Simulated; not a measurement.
Ge4Si at 7 levels of theory: results, times and hardware

Ge4Si has 5 atoms, and is taken here with a charge of −1 and with spin multiplicity 2. A run at the RPA@PBE/def2-TZVPD level (259 basis functions) needed 16 s, on 4 threads of an Arm Neoverse V1, building on an earlier run. Every run below took under a minute.

Neighbour distances: Ge–Ge 2.49 to 2.90 Å, Ge–Si 2.41 Å. Single points, run with an electronic-structure code. Settings: def2-TZVPD (259 functions); unrestricted; no search from other starts; started from an earlier run. Each run used 4 threads of an Arm Neoverse V1.

Method     Energy (hartree)  Correlation energy (hartree)  Wall time  Notes
LDA        −8583.94072       –                             4.7 s
PBE-D4     −8596.29596       –                             11 s       also forces
r²SCAN-D4  −8597.60733       –                             27 s
HSE06-D4   −8596.50852       –                             22 s
PBE0-D4    −8596.51048       –                             22 s
MP2        −8591.59070       −1.12528                      31 s       41 frozen orbitals
RPA@PBE    −8591.98163       −1.61622                      16 s       41 frozen orbitals

No ratio to PBE-D4 is drawn for the higher levels, since the runs differ in settings.

The RPA@PBE run was launched with:
    dft run in.yaml --threads 4 --pin off --events-out ev --progress --plain --max-ram 4787MiB

Each time is the wall time of a single run on a shared host, where other jobs can slow it. The program was a development build of December 2026, and later builds may differ in speed. Results belong to these settings; their convergence is not shown here.
